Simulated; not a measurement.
# Timings for CH8BGeN: PBE, CCSD(T) and more

CH8BGeN has 12 atoms, and is taken here with a charge of +1 and with spin multiplicity 2. A run at the CCSD(T)/def2-TZVPP level (253 basis functions) needed 12 s, on one NVIDIA H100 GPU and 2 threads of an AMD EPYC 7R13 (Zen 3).

Neighbour distances include: Ge–N 1.86 Å, C–N 1.45 Å, B–N 1.39 Å, Ge–H 1.53 to 1.54 Å. Single points, computed with an electronic-structure code. Settings: unrestricted.

| Method | Basis | Energy (hartree) | Correlation energy (hartree) | Wall time | Hardware | Notes |
| --- | --- | --- | --- | --- | --- | --- |
| PBE-D4 | def2-TZVPP (253 functions) | −2198.74524 | – | 19 s | 2 threads, AMD EPYC 7R13 (Zen 3) |  |
| r²SCAN-D4 | def2-TZVPP (253 functions) | −2199.14926 | – | 22 s | 2 threads, AMD EPYC 7R13 (Zen 3) |  |
| B3LYP-D4 | def2-TZVPP (253 functions) | −2199.30418 | – | 13 s | 2 threads, AMD EPYC 7R13 (Zen 3) |  |
| PBE0-D4 | def2-TZVPP (253 functions) | −2198.81875 | – | 14 s | 2 threads, AMD EPYC 7R13 (Zen 3) |  |
| ωB97M-V | def2-TZVPP (253 functions) | −2199.03619 | – | 44 s | 2 threads, AMD EPYC 7R13 (Zen 3) |  |
| B2PLYP | def2-TZVPP (253 functions) | −2198.74559 | – | 26 s | 2 threads, AMD EPYC 7R13 (Zen 3) | 12 frozen orbitals |
| MP2 | def2-QZVPP (500 functions) | −2197.82170 | −0.99041 | 6.0 s | 1 × NVIDIA H100 + 2 threads, AMD EPYC 7R13 (Zen 3) | 12 frozen orbitals |
| CCSD(T) | def2-TZVPP (253 functions) | −2197.56136 | −0.77884 | 12 s | 1 × NVIDIA H100 + 2 threads, AMD EPYC 7R13 (Zen 3) | 12 frozen orbitals |

No ratio to PBE-D4/def2-TZVPP is drawn for the higher levels, because of different hardware or settings or searches for a lower state.

The CCSD(T)/def2-TZVPP run was launched with `dft run in.yaml --threads 2 --pin off --events-out ev --progress --plain --max-ram 31744MiB --backend cuda --devices 0, --max-vram 18GiB`.

Times are wall-clock times, each measured once on a shared host, where other jobs can slow it. Other jobs may have used the GPU too. The times of the program are those of a development build of December 2026. Unless noted, its times include a search for a lower state from other starts. Results belong to these settings; their convergence is not shown here.
